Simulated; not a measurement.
# The cost of calculations on C5H15N3W

C5H15N3W has 24 atoms, and is taken here with a charge of −1 and with spin multiplicity 2. A run at the PBE0-D4/def2-TZVP level (378 basis functions) needed 79 s, on 4 threads of an Arm Neoverse V1. Every run below took under five minutes.

Neighbour distances include: W–N 1.98 Å, W–C 1.76 Å, C–C 1.49 to 1.55 Å, N–H 1.02 to 1.03 Å. Single points, computed with an electronic-structure code. Settings: def2-TZVP (378 functions); unrestricted; no search from other starts; core potential. Each run used 4 threads of an Arm Neoverse V1.

| Method | Energy (hartree) | Wall time | Notes |
| --- | --- | --- | --- |
| PBE-D4 | −430.69025 | 20 s | started from an earlier run |
| PBE0-D4 | −430.65704 | 79 s |  |
| r²SCAN0-D4 | −430.80737 | 89 s | started from an earlier run |

No ratio to PBE-D4 is drawn for PBE0-D4 or r²SCAN0-D4, because of different settings or a start from an earlier run. The highest filled level lies above zero in at least one run, where the extra charge is then held only by the finite basis.

The PBE0-D4 run was launched with `dft run in.yaml --threads 4 --pin off --events-out ev --progress --plain --max-ram 6963MiB`.

Times are wall-clock times, each measured once on a shared host, where other jobs can slow it. The program was a development build of December 2026, and later builds may differ in speed. Results belong to these settings; their convergence is not shown here.
